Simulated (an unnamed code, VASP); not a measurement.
# The cost of calculations on BSi63

The system is a supercell of composition BSi63. A run at the HSE06 level (64 atoms, 1×1×1 shifted k mesh) finished in 28 s in the unnamed code, on one NVIDIA GB300 GPU and 32 threads of an Arm Neoverse V2.

Cell: 64 atoms, edges of 10.866 Å, angles of 90°, 20.04 Å³ per atom. Single points with forces, populations and analysis of states, computed with the unnamed code. Settings: a 1×1×1 shifted k mesh; spin-polarised; symmetry off. Hardware for each run: one NVIDIA GB300 GPU and 32 threads of an Arm Neoverse V2.

| Method | Basis | Gap (eV) | Largest force (eV/Å) | Net moment (μB) | Wall time |
| --- | --- | --- | --- | --- | --- |
| r²SCAN | PAW, 500 eV | 0.08 | 0.155 | 0.97 | 6.5 s |
| HSE06 | PAW, 420 eV | – | 0.134 | – | 28 s |

No ratio is drawn from the two times, since the runs differ in settings. At one k point in this cell, the results of HSE06 may be off.

Another structure of this composition, at the start: 64 atoms, edges of 10.888 Å, angles of 90°, 20.17 Å³ per atom. Relaxation of the atoms and part of the cell, computed with the unnamed code. Settings: plane waves to 500 eV with PAW; a 2×2×2 shifted k mesh; no spin polarisation. r²SCAN took 1.9 min on 8 threads of an Intel Xeon 6975P-C (Granite Rapids). Result: relaxed volume 19.89 Å³/atom, no gap.

Another structure of this composition: 64 atoms, edges of 10.816 Å, angles of 90°, 19.77 Å³ per atom. Single point with forces and stress, computed with VASP 6.6.1. Settings: plane waves to 420 eV with PAW (B, Si); a 2×2×2 shifted k mesh; no spin polarisation; PBEsol. Result: no gap, pressure 0.1 GPa.

The HSE06 run was launched with `dft run in.yaml --threads 32 --pin off --max-ram 171000MiB --runs-dir r --events-out ev --progress --plain --backend cuda --devices 0,`.

Times are wall-clock times, each measured once on a host shared with other jobs, which makes it rough. Other jobs may have used the GPU too. The times of the unnamed code are those of a development build of December 2026. With spin, its times can include a search for a lower state. Gaps lie between the cell's highest filled and lowest empty level on the k mesh. Results belong to these settings; their convergence is not shown here.
